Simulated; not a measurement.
# How long does PBE0 take for Be2Cl4?

Be2Cl4 has 6 atoms, and is taken here as neutral and with spin multiplicity 3, which need not be its ground state. A run at the PBE0-D4/def2-TZVP level (186 basis functions) took 49 s, on 4 threads of an Arm Neoverse N1.

Neighbour distances: Be–Cl 1.84 to 2.04 Å. Single points, computed with an electronic-structure code. Settings: def2-TZVP (186 functions); unrestricted; no search from other starts. Each one ran with 4 threads of an Arm Neoverse N1.
- PBE-D4 (started from an earlier run): 17 s; energy −1869.62212 hartree
- r²SCAN-D4 (started from an earlier run): 43 s; energy −1870.28742 hartree
- PBE0-D4: 49 s; energy −1869.76222 hartree

No ratio to PBE-D4 is drawn for r²SCAN-D4 or PBE0-D4, because of different settings or a start from an earlier run.

The PBE0-D4 run was launched with `dft run in.yaml --threads 4 --pin off --events-out ev --progress --plain --max-ram 3916MiB`.

Times are wall-clock times, each measured once on a shared host, where other jobs can slow it. The program was a development build of December 2026, and later builds may differ in speed. Results belong to these settings; their convergence is not shown here.
